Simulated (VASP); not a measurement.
Timings for ThP: PBE, HSE06 and more

The system is a crystal of composition ThP. A run at the HSE06 level (4 atoms, 4×4×6 k mesh) finished in 2.1 h in VASP, with 1 MPI rank on an Intel Xeon.

Cell: 4 atoms, space group P4/nmm, edges of 5.475, 5.475 and 4.145 Å, angles of 90°, 31.06 Å³ per atom. Single points with forces and stress, run with VASP 6.6.1. Settings: no spin polarisation.

Method  Basis                k mesh  Gap (eV)  Pressure (GPa)  Largest force (eV/Å)  Wall time  Hardware                      Notes
PBE     PAW (P, Th), 500 eV  6×6×8   none      −4.0            0.015                 3.3 min    1 MPI rank, AMD EPYC (Zen 3)  also fields on a grid
r²SCAN  PAW (P, Th), 800 eV  6×6×8   none      −3.8            0.037                 18 min     1 MPI rank, AMD EPYC (Zen 5)  also fields on a grid
HSE06   PAW (P, Th), 400 eV  4×4×6   none      −4.5            0.217                 2.1 h      1 MPI rank, Intel Xeon

No ratio to PBE is drawn for r²SCAN or HSE06, since the runs differ in hardware and settings. The times of r²SCAN and HSE06 include a first step with PBE, which took 4.1 min and 34 s.

Each step of the HSE06 run was launched with:
    mpirun -np 1 vasp_std > vasp.out

Times are wall-clock times, each measured once on a shared host, where other jobs can slow it. Results belong to these settings; their convergence is not shown here.
